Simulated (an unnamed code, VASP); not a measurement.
# How long does G₀W₀+BSE@PBE take for BeSe?

The system is a crystal of composition BeSe. A run at the G₀W₀+BSE@PBE level (2 atoms, 5×5×5 k mesh) needed 78 s in VASP, with 1 MPI rank on an Intel Xeon 6975P-C (Granite Rapids).

Cell: 2 atoms, space group F-43m, edges of 3.585 Å, angles of 60°, 16.29 Å³ per atom. Single points, run with VASP 6.6.1. Settings: no spin polarisation.

| Method | Basis | k mesh | Gap (eV) | Lowest direct exciton (eV) | Pressure (GPa) | Wall time | Hardware | Notes |
| --- | --- | --- | --- | --- | --- | --- | --- | --- |
| PBE | PAW (Be_GW, Se_GW), 500 eV | 5×5×5 | 2.77 | – | 5.8 | 4.1 s | 1 MPI rank, Intel Xeon 6975P-C (Granite Rapids) |  |
| r²SCAN | PAW (Be, Se), 290 eV | 5×5×5 | 3.27 | – | – | 25 s | 1 MPI rank, Intel Xeon 6975P-C (Granite Rapids) | also bands on a path |
| HSE06 | PAW (Be, Se), 520 eV | 6×6×6 | 3.39 | – | 3.9 | 2.4 min | 4 MPI ranks, Intel Xeon 6975P-C (Granite Rapids) | PRECFOCK = Fast; also bands on a path |
| HSE06 | PAW (Be, Se), 520 eV | 6×6×6 | 3.37 | – | 3.9 | 11 min | 1 × NVIDIA H100 + 1 MPI rank, AMD EPYC 7R13 (Zen 3) | also fields on a grid |
| PBE0 | PAW (Be, Se), 520 eV | 6×6×6 | 4.06 | – | 3.9 | 2.0 min | 4 MPI ranks, Intel Xeon 6975P-C (Granite Rapids) | PRECFOCK = Fast; also bands on a path |
| G₀W₀@PBE | PAW (Be_GW, Se_GW), 500 eV | 5×5×5 | 3.87 | – | – | 82 s | 1 MPI rank, Intel Xeon 6975P-C (Granite Rapids) | 83 bands; screening to 150 eV; PRECFOCK = Fast |
| G₀W₀+BSE@PBE | PAW (Be_GW, Se_GW), 500 eV | 5×5×5 | 3.78 | 5.57 | – | 78 s | 1 MPI rank, Intel Xeon 6975P-C (Granite Rapids) | 77 bands; screening to 100 eV; BSE over 4 filled and 4 empty bands; PRECFOCK = Fast in GW |

No ratio to PBE is drawn for the higher levels, since the runs differ in hardware or settings. The 3.87 eV of G₀W₀@PBE is a quasiparticle gap; its starting point has 2.77 eV. The exciton of G₀W₀+BSE@PBE is to be compared with that run's direct quasiparticle gap of 6.02 eV. The times of HSE06 (CPU), HSE06 (GPU) and PBE0 include a first step with PBE, which took 3.2 s, 12 s and 4.0 s. Of the 78 s for G₀W₀+BSE@PBE, the GW step itself took 41 s and the BSE step took 23 s. A busy host probably lengthened the runs of HSE06 (GPU) and G₀W₀+BSE@PBE.

The starting cell is the same as above. Relaxations of cell and atoms, run with the unnamed code. Settings: no spin polarisation.

| Method | Basis | k mesh | Relaxed volume (Å³/atom) | Gap (eV) | Notes |
| --- | --- | --- | --- | --- | --- |
| PBE | all-electron LAPW | 9×9×9 | 17.35 | 2.75 |  |
| r²SCAN | PAW, 500 eV | 8×8×8 | 17.19 | 3.12 | also fields on a grid |
| HF | PAW, 420 eV | 5×5×5 | 18.13 | 9.80 | also fields on a grid |
| PBE0 | PAW, 420 eV | 5×5×5 | 17.07 | 4.43 |  |

No ratio to PBE is drawn for r²SCAN or PBE0, since the runs differ in hardware and settings.

Another cell: 2 atoms, space group F-43m, edges of 3.632 Å, angles of 60°, 16.94 Å³ per atom. Single point, computed with VASP 6.6.1. Settings: plane waves to 350 eV with PAW (Be_GW, Se_GW); a 5×5×5 k mesh; no spin polarisation. RPA@PBE (response to 200 eV, extrapolated; PRECFOCK = Fast) took 6.4 min with 1 MPI rank on an Intel Xeon Platinum 8488C (Sapphire Rapids). Result: correlation energy −5.836 eV/atom.

Of the 6.4 min for RPA@PBE, the RPA step itself took 5.9 min.

Another cell: 2 atoms, space group F-43m, edges of 3.650 Å, angles of 60°, 17.19 Å³ per atom. Single points, run with the unnamed code.

| Method | Basis | k mesh | Gap (eV) | Pressure (GPa) | Notes |
| --- | --- | --- | --- | --- | --- |
| PBE | PAW, 420 eV | 8×8×8 | 2.66 | 0.7 | no spin polarisation; also forces, stress, bands on a path and fields on a grid |
| r²SCAN+SOC | fully relativistic PAW, 500 eV | 8×8×8 | 2.98 | 0.0 | noncollinear spin; also forces, stress and bands on a path |
| G₀W₀@PBE | PAW, 420 eV | 6×6×6 | 3.94 | – | 468 empty bands; screening to 300 eV; contour deformation; no spin polarisation |

No ratio to PBE is drawn for r²SCAN+SOC or G₀W₀@PBE, since the runs differ in hardware and settings. The 3.94 eV of G₀W₀@PBE is a quasiparticle gap; its starting point has 2.65 eV.

Each step of the G₀W₀+BSE@PBE run was launched with `mpirun -np 1 vasp_std > vasp.out`.

Times are wall-clock times, each measured once on a host shared with other jobs, which makes it rough. Other jobs may have used the GPU too. The unnamed code was a development build of December 2026. Gaps are read on the k mesh, which can miss the band edges. The results hold for the settings shown, and need not be converged.
